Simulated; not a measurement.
# C3H9BO2: results and run times by method

C3H9BO2 (SMILES BOC(C)OC) has 15 atoms, and is taken here as neutral and with spin multiplicity 1. A run at the r²SCAN-D4/def2-SVP level (129 basis functions) finished in 2.4 s, on 2 threads of an Arm Neoverse V2. Every run below took under ten seconds.

Neighbour distances include: C–O 1.40 to 1.41 Å, B–O 1.32 Å, C–C 1.52 Å, C–H 1.09 to 1.11 Å. Single points, computed with an electronic-structure code. Each run used 2 threads of an Arm Neoverse V2.

| Method | Basis | Energy (hartree) | Wall time | Notes |
| --- | --- | --- | --- | --- |
| r²SCAN-D4 | def2-SVP (129 functions) | −294.65805 | 2.4 s | no search from other starts |
| HF | STO-3G (39 functions) | −289.56836 | 0.20 s |  |

No cost ratio is given, since the runs differ in settings.

The r²SCAN-D4/def2-SVP run was launched with `dft run input.yaml --threads 2 --pin off --max-ram 4350MiB --events-out events.jsonl --progress --plain --runs-dir runs`.

Each time is the wall time of a single run on a shared host, where other jobs can slow it. The times of the program are those of a development build of December 2026. Unless noted, its times include a search for a lower state from other starts. The results hold for the settings shown, and need not be converged.
